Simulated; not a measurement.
# What PBE and CCSD(T) cost for Sr3

Sr3 has 3 atoms, and is taken here with a charge of +1 and with spin multiplicity 4, which need not be its ground state. A run at the CCSD(T)/def2-TZVPP level (120 basis functions) took 22 s, on 4 threads of an Arm Neoverse V2, building on an earlier run.

Neighbour distances: Sr–Sr 3.93 to 4.22 Å. Single points, computed with an electronic-structure code. Settings: unrestricted; no search from other starts; core potential; started from an earlier run. Hardware for each run: 4 threads of an Arm Neoverse V2.

| Method | Basis | Energy (hartree) | Correlation energy (hartree) | Wall time | Notes |
| --- | --- | --- | --- | --- | --- |
| LDA | def2-TZVP (99 functions) | −91.54472 | – | 14 s |  |
| PBE | def2-TZVP (99 functions) | −91.86670 | – | 28 s |  |
| r²SCAN | def2-TZVP (99 functions) | −91.89598 | – | 57 s |  |
| B3LYP | def2-TZVP (99 functions) | −91.90213 | – | 10 s |  |
| HSE06 | def2-TZVP (99 functions) | −91.84239 | – | 9.5 s |  |
| LC-ωPBE | def2-TZVP (99 functions) | −91.90701 | – | 22 s |  |
| MP2 | def2-TZVP (99 functions) | −91.32464 | −0.44521 | 2.6 s | no frozen orbitals |
| RPA@PBE | def2-TZVP (99 functions) | −91.57636 | −0.74610 | 30 s | no frozen orbitals |
| CCSD(T) | def2-TZVPP (120 functions) | −91.51378 | −0.63424 | 22 s | no frozen orbitals |

No ratio to PBE/def2-TZVP is drawn for the higher levels, because of different settings or a start from an earlier run. ⟨S²⟩ of the unrestricted determinant reaches 4.14, against 3.75 for a pure spin state.

The CCSD(T)/def2-TZVPP run was launched with `dft run in.yaml --threads 4 --pin off --events-out ev --progress --plain --max-ram 3916MiB`.

Each time is the wall time of a single run on a shared host, where other jobs can slow it. The times of the program are those of a development build of December 2026. The results hold for the settings shown, and need not be converged.
